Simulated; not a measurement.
# The cost of calculations on Ga2As3

The system is a crystal of composition Ga2As3. A run at the r²SCAN level (10 atoms, 12×12×2 k mesh) took 74 s, on 1 thread of an Intel Xeon 6975P-C (Granite Rapids). Every run below took under five minutes.

Cell: 10 atoms, space group P3m1, edges of 4.031, 4.031 and 16.613 Å, angles of 90°, 90° and 120°, 23.37 Å³ per atom. Single points with forces and stress, computed with an electronic-structure code. Settings: no spin polarisation. Each one ran with 1 thread of an Intel Xeon 6975P-C (Granite Rapids).
- PBE (plane waves to 420 eV with PAW; 6×6×2 mesh): 12 s; gap 0.28 eV, pressure 0.0 GPa, largest force 0.114 eV/Å
- r²SCAN (plane waves to 500 eV with PAW; 12×12×2 mesh): 74 s; gap 0.38 eV, pressure −2.5 GPa, largest force 0.237 eV/Å

No ratio is drawn from the two times, since the runs differ in settings.

The r²SCAN run was launched with `dft run input.yaml --threads 1 --pin off --max-ram 2560MiB --backend cpu --events-out ev --progress --plain --runs-dir out`.

Each time is the wall time of a single run on a shared host, where other jobs can slow it. The times of the program are those of a development build of December 2026. Gaps are read on the k mesh, which can miss the band edges. Results belong to these settings; their convergence is not shown here.
